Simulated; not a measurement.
# What LDA and ωB97M-V cost for C2H4ClFSi2

C2H4ClFSi2 (SMILES F[SiH2]C#C[SiH2]Cl) has 10 atoms, and is taken here as neutral and with spin multiplicity 3, which need not be its ground state. A run at the ωB97M-V/cc-pVTZ level (248 basis functions) finished in 80 s, on 4 threads of an Intel Xeon Platinum 8259CL (Cascade Lake).

Neighbour distances include: Si–Cl 2.05 Å, Si–F 1.59 Å, Si–C 1.82 Å, C–C 1.21 Å. Single points, computed with an electronic-structure code. Settings: unrestricted. Hardware for each run: 4 threads of an Intel Xeon Platinum 8259CL (Cascade Lake).

| Method | Basis | Energy (hartree) | Dipole (D) | Wall time | Notes |
| --- | --- | --- | --- | --- | --- |
| LDA | aug-cc-pVDZ (186 functions) | −1212.34800 | – | 24 s |  |
| ωB97M-V | cc-pVTZ (248 functions) | −1217.52341 | 0.14 | 80 s | also forces |

No ratio is drawn from the two times, since the runs differ in settings.

The ωB97M-V/cc-pVTZ run was launched with `dft run in.yaml --threads 4 --pin off --events-out ev --progress --plain --max-ram 10444MiB`.

Each time is the wall time of a single run on a shared host, where other jobs can slow it. The program was a development build of December 2026, and later builds may differ in speed. Unless noted, its times include a search for a lower state from other starts. Results belong to these settings; their convergence is not shown here.
